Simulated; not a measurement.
# CH3BFN: results and run times by method

CH3BFN has 7 atoms, and is taken here with a charge of +1 and with spin multiplicity 2. A run at the CCSD(T)/def2-TZVPP level (166 basis functions) needed 3.2 min, on 2 threads of an Arm Neoverse V1.

Neighbour distances include: C–F 1.34 Å, C–N 1.22 Å, B–N 1.36 Å, C–H 1.09 Å. Single points, computed with an electronic-structure code. Settings: unrestricted. Hardware for each run: 2 threads of an Arm Neoverse V1.

| Method | Basis | Energy (hartree) | Correlation energy (hartree) | Wall time | Notes |
| --- | --- | --- | --- | --- | --- |
| PBE-D4 | def2-TZVPP (166 functions) | −218.80259 | – | 4.5 s |  |
| r²SCAN-D4 | def2-TZVPP (166 functions) | −218.93411 | – | 11 s |  |
| B3LYP-D4 | def2-TZVPP (166 functions) | −219.05452 | – | 10 s |  |
| PBE0-D4 | def2-TZVPP (166 functions) | −218.79714 | – | 11 s |  |
| ωB97M-V | def2-TZVPP (166 functions) | −218.95966 | – | 34 s |  |
| B2PLYP | def2-TZVPP (166 functions) | −218.86960 | – | 19 s | 4 frozen orbitals |
| MP2 | def2-QZVPP (318 functions) | −218.61120 | −0.68897 | 51 s | 4 frozen orbitals |
| CCSD(T) | def2-TZVPP (166 functions) | −218.60963 | −0.69729 | 3.2 min | 4 frozen orbitals |

No ratio to PBE-D4/def2-TZVPP is drawn for the higher levels, because of different settings or searches for a lower state.

The CCSD(T)/def2-TZVPP run was launched with `dft run in.yaml --threads 2 --pin off --events-out ev --progress --plain --max-ram 4352MiB`.

Times are wall-clock times, each measured once on a host shared with other jobs, which makes it rough. The program was a development build of December 2026, and later builds may differ in speed. Unless noted, its times include a search for a lower state from other starts. The results hold for the settings shown, and need not be converged.
